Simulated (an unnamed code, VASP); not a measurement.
# What r²SCAN cost for Au10

The system is an interface cell of composition Au10. A relaxation of the atoms and part of the cell at the r²SCAN level (10 atoms, 12×12×5 k mesh) needed 3.2 min in the unnamed code, on 4 threads of an Intel Xeon 6975P-C (Granite Rapids).

Starting cell: 10 atoms, edges of 2.916, 5.051 and 12.920 Å, angles of 90°, 90° and 106.8°. Relaxation of the atoms and part of the cell, computed with the unnamed code. Further output: fields on a grid. Settings: plane waves to 500 eV with PAW (an earlier set); a 12×12×5 k mesh; no spin polarisation. r²SCAN took 3.2 min on 4 threads of an Intel Xeon 6975P-C (Granite Rapids). Result: no gap.

Another structure of this composition: 10 atoms, edges of 2.940, 5.093 and 12.813 Å, angles of 90°, 90° and 106.8°. Single point with forces and stress, computed with VASP 6.6.1. Settings: plane waves to 400 eV with PAW (Au); a 12×12×5 k mesh; no spin polarisation; PBE. Result: no gap.

The r²SCAN run was launched with `dft run input.yaml --threads 4 --pin off --max-ram 10240MiB --backend cpu --events-out ev --progress --plain --runs-dir out`.

Times are wall-clock times, each measured once on a shared host, where other jobs can slow it. The unnamed code was a development build of December 2026, and later builds may differ in speed. The results hold for the settings shown, and need not be converged.
